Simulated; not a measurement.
# How long does CCSDT(Q) take for MoHO?

MoHO has 3 atoms, and is taken here with a charge of +1 and with spin multiplicity 1. A run at the CCSDT(Q)/def2-SVP level (50 basis functions) needed 21 s, on 1 thread of an Arm Neoverse V1. Every run below took under a minute.

Neighbour distances: Mo–O 1.65 Å, Mo–H 1.72 Å. Single points, computed with an electronic-structure code. Settings: core potential.

| Method | Basis | Energy (hartree) | Correlation energy (hartree) | Wall time | Hardware | Notes |
| --- | --- | --- | --- | --- | --- | --- |
| PBE | def2-SVP (50 functions) | −143.55611 | – | 18 s | 1 thread, Arm Neoverse V1 | unrestricted |
| r²SCAN | def2-SVP (50 functions) | −143.59754 | – | 34 s | 1 thread, Arm Neoverse V1 | unrestricted |
| HF | def2-SVP (50 functions) | −142.55384 | – | 3.2 s | 1 thread, Arm Neoverse V1 | unrestricted |
| B3LYP | def2-SVP (50 functions) | −143.61923 | – | 8.0 s | 1 thread, Arm Neoverse V1 | unrestricted |
| HSE06 | def2-SVP (50 functions) | −143.49531 | – | 9.0 s | 1 thread, Arm Neoverse V1 | unrestricted |
| PBE0 | def2-SVP (50 functions) | −143.49906 | – | 8.0 s | 1 thread, Arm Neoverse V1 | unrestricted |
| B2PLYP | def2-SVP (50 functions) | −143.35981 | – | 11 s | 1 thread, Arm Neoverse V1 | 5 frozen orbitals; unrestricted |
| RPA@PBE | def2-SVP (50 functions) | −143.05644 | −0.54419 | 17 s | 1 thread, Arm Neoverse V1 | 5 frozen orbitals; unrestricted |
| CCSD(T) | def2-SVP (50 functions) | −142.91526 | −0.38375 | 2.3 s | 1 thread, Arm Neoverse V1 | 5 frozen orbitals |
| CCSD(T) | def2-TZVPP (101 functions) | −143.12233 | −0.46390 | 2.9 s | 1 × NVIDIA H100 + 2 threads, AMD EPYC 7R13 (Zen 3) | 5 frozen orbitals |
| CCSDT(Q) | def2-SVP (50 functions) | −142.91831 | −0.38680 | 21 s | 1 thread, Arm Neoverse V1 | 5 frozen orbitals |

At the same numerical settings on the same kind of machine, CCSDT(Q)/def2-SVP took about 9.2 times as long as CCSD(T)/def2-SVP. ⟨S²⟩ of the unrestricted determinant reaches 0.98, against 0.00 for a pure spin state. CCSDT(Q)/def2-SVP lies 3.05 millihartree below CCSD(T)/def2-SVP. The T1 diagnostic reaches 0.048, so coupled cluster is less dependable here than usual.

The CCSDT(Q)/def2-SVP run was launched with `dft run in.yaml --threads 1 --pin off --events-out ev --progress --plain --max-ram 2393MiB`.

Each time is the wall time of a single run on a host shared with other jobs, which makes it rough. Other jobs may have used the GPU too. The program was a development build of December 2026, and later builds may differ in speed. Unless noted, its times include a search for a lower state from other starts. Results belong to these settings; their convergence is not shown here.
